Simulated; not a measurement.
# CH4OSZn: results and run times by method

CH4OSZn (SMILES C[S+]1[O][ZnH-]1) has 8 atoms, and is taken here as neutral and with spin multiplicity 1. A run at the r²SCAN-D4/def2-SVP level (97 basis functions) needed 2.0 s, on 2 threads of an Arm Neoverse V1. Every run below took under ten seconds.

Neighbour distances include: Zn–S 2.70 Å, Zn–O 1.82 Å, S–O 1.60 Å, C–S 1.82 Å. Single points, computed with an electronic-structure code. Each one ran with 2 threads of an Arm Neoverse V1.

| Method | Basis | Energy (hartree) | Wall time | Notes |
| --- | --- | --- | --- | --- |
| r²SCAN-D4 | def2-SVP (97 functions) | −2292.69897 | 2.0 s | no search from other starts |
| HF | STO-3G (41 functions) | −2263.99255 | 0.76 s |  |

No ratio is drawn from the two times, since the runs differ in settings.

The r²SCAN-D4/def2-SVP run was launched with `dft run input.yaml --threads 2 --pin off --max-ram 4350MiB --events-out events.jsonl --progress --plain --runs-dir runs`.

Each time is the wall time of a single run on a shared host, where other jobs can slow it. The program was a development build of December 2026, and later builds may differ in speed. Unless noted, its times include a search for a lower state from other starts. Results belong to these settings; their convergence is not shown here.
